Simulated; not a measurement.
How long does CCSD(T) take for InBGeH4O?

InBGeH4O has 8 atoms, and is taken here as neutral and with spin multiplicity 1. A run at the CCSD(T)/def2-SVP level (106 basis functions) needed 14 s, on 2 threads of an Arm Neoverse V2. Every run below took under a minute.

Neighbour distances include: In–Ge 3.23 Å, In–O 2.30 Å, In–B 2.74 Å, Ge–O 1.92 Å. Single points, computed with an electronic-structure code. Settings: core potential. Hardware for each run: 2 threads of an Arm Neoverse V2.

Method   Basis                       Energy (hartree)  Correlation energy (hartree)  Wall time  Notes
MP2      def2-TZVPP (216 functions)  −2367.42949       −0.89415                      6.6 s      15 frozen orbitals
CCSD(T)  def2-SVP (106 functions)    −2366.78710       −0.64443                      14 s       15 frozen orbitals

No cost ratio is given, since the runs differ in settings.

The CCSD(T)/def2-SVP run was launched with:
    dft run input.yaml --threads 2 --pin off --max-ram 4350MiB --events-out events.jsonl --progress --plain --runs-dir runs

Times are wall-clock times, each measured once on a shared host, where other jobs can slow it. The program was a development build of December 2026, and later builds may differ in speed. Unless noted, its times include a search for a lower state from other starts. Results belong to these settings; their convergence is not shown here.
